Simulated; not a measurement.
B2SiH5F: results and run times by method

B2SiH5F (SMILES BB(F)[SiH3]) has 9 atoms, and is taken here as neutral and with spin multiplicity 1. A run at the CCSD(T)/def2-TZVPP level (205 basis functions) finished in 70 s, on 2 threads of an Arm Neoverse V1. Every run below took under five minutes.

Neighbour distances include: B–Si 2.07 Å, B–F 1.33 Å, B–B 1.64 Å, Si–H 1.49 Å. Single points, computed with an electronic-structure code. Settings: def2-TZVPP (205 functions). Each run used 2 threads of an Arm Neoverse V1.

Method     Energy (hartree)  Correlation energy (hartree)  HOMO–LUMO gap (eV)  Wall time  Notes
PBE-D4     −441.75990        –                             –                   2.2 s
r²SCAN-D4  −441.99085        –                             –                   4.0 s
B3LYP-D4   −442.14549        –                             –                   2.6 s
PBE0-D4    −441.80486        –                             5.28                3.0 s
ωB97M-V    −442.00993        –                             –                   9.5 s
CCSD(T)    −441.35520        −0.63654                      –                   70 s       8 frozen orbitals

At the same numerical settings on the same kind of machine, r²SCAN-D4 took about 1.9 times as long as PBE-D4, ωB97M-V about 4.4 times and CCSD(T) about 32 times.

The CCSD(T) run was launched with:
    dft run in.yaml --threads 2 --pin off --events-out ev --progress --plain --max-ram 4352MiB

Times are wall-clock times, each measured once on a shared host, where other jobs can slow it. The program was a development build of December 2026, and later builds may differ in speed. Unless noted, its times include a search for a lower state from other starts. The results hold for the settings shown, and need not be converged.
